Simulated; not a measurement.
# What LDA and CCSD(T) cost for CH5CdNS

CH5CdNS (SMILES C[S][Cd][NH2]) has 9 atoms, and is taken here as neutral and with spin multiplicity 1. A run at the CCSD(T)/def2-TZVPP level (230 basis functions) took 4.1 min, on 4 threads of an Arm Neoverse V1.

Neighbour distances include: Cd–S 2.33 Å, Cd–N 2.01 Å, C–S 1.82 Å, N–H 1.01 Å. Single points, computed with an electronic-structure code. Settings: core potential. Hardware for each run: 4 threads of an Arm Neoverse V1.

| Method | Basis | Energy (hartree) | Correlation energy (hartree) | HOMO–LUMO gap (eV) | Dipole (D) | Wall time | Notes |
| --- | --- | --- | --- | --- | --- | --- | --- |
| LDA | def2-TZVPP (230 functions) | −659.39919 | – | 3.63 | – | 1.2 s |  |
| revPBE-D4 | def2-TZVPP (230 functions) | −661.86915 | – | 3.74 | – | 2.1 s |  |
| B97M-V | def2-TZVPP (230 functions) | −661.78139 | – | 4.07 | – | 9.5 s |  |
| r²SCAN-D4 | def2-TZVPP (230 functions) | −661.87545 | – | 4.20 | 0.84 | 4.9 s | also forces |
| HSE06-D4 | def2-TZVPP (230 functions) | −661.63063 | – | 4.92 | – | 3.1 s |  |
| PBE0-D4 | def2-TZVPP (230 functions) | −661.64468 | – | 5.68 | – | 2.8 s |  |
| r²SCANh-D4 | def2-TZVPP (230 functions) | −661.85299 | – | 4.93 | – | 5.5 s |  |
| PBE-QIDH | def2-TZVPP (230 functions) | −661.49529 | – | – | – | 5.5 s | 7 frozen orbitals |
| MP2 | def2-QZVPP (422 functions) | −661.13055 | −1.42224 | – | – | 15 s | 7 frozen orbitals |
| RPA@PBE | def2-TZVPP (230 functions) | −661.52920 | −1.89828 | – | – | 4.4 s | 7 frozen orbitals |
| CCSD(T) | def2-TZVPP (230 functions) | −661.02801 | −1.33950 | – | – | 4.1 min | 7 frozen orbitals |

With matching settings and hardware, PBE-QIDH/def2-TZVPP took about 4.6 times as long as LDA/def2-TZVPP, RPA@PBE/def2-TZVPP about 3.7 times and CCSD(T)/def2-TZVPP about 200 times. No ratio to LDA/def2-TZVPP is drawn for r²SCAN-D4/def2-TZVPP or MP2/def2-QZVPP, since the runs differ in settings.

The CCSD(T)/def2-TZVPP run was launched with `dft run in.yaml --threads 4 --pin off --events-out ev --progress --plain --max-ram 10444MiB`.

Each time is the wall time of a single run on a host shared with other jobs, which makes it rough. The program was a development build of December 2026, and later builds may differ in speed. Unless noted, its times include a search for a lower state from other starts. Results belong to these settings; their convergence is not shown here.
